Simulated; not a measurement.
# Timings for GaSi2H4OF: HF and r²SCAN

GaSi2H4OF has 9 atoms, and is taken here as neutral and with spin multiplicity 1. A run at the r²SCAN-D4/def2-SVP level (116 basis functions) needed 1.3 s, on 2 threads of an Intel Xeon 6975P-C (Granite Rapids). Every run below took under ten seconds.

Neighbour distances include: Ga–F 1.92 Å, Si–Si 2.31 Å, Si–O 1.70 Å, Si–H 1.48 to 1.50 Å. No bond of normal length joins GaF and Si2H4O, which come within 2.44 Å. Single points, run with an electronic-structure code. Hardware for each run: 2 threads of an Intel Xeon 6975P-C (Granite Rapids).

| Method | Basis | Energy (hartree) | HOMO–LUMO gap (eV) | Wall time | Notes |
| --- | --- | --- | --- | --- | --- |
| r²SCAN-D4 | def2-SVP (116 functions) | −2680.63504 | 2.23 | 1.3 s | no search from other starts |
| HF | STO-3G (50 functions) | −2646.19497 | – | 1.4 s |  |

No cost ratio is given, since the runs differ in settings.

The r²SCAN-D4/def2-SVP run was launched with `dft run input.yaml --threads 2 --pin off --max-ram 4350MiB --events-out events.jsonl --progress --plain --runs-dir runs`.

Times are wall-clock times, each measured once on a shared host, where other jobs can slow it. The times of the program are those of a development build of December 2026. Unless noted, its times include a search for a lower state from other starts. The results hold for the settings shown, and need not be converged.
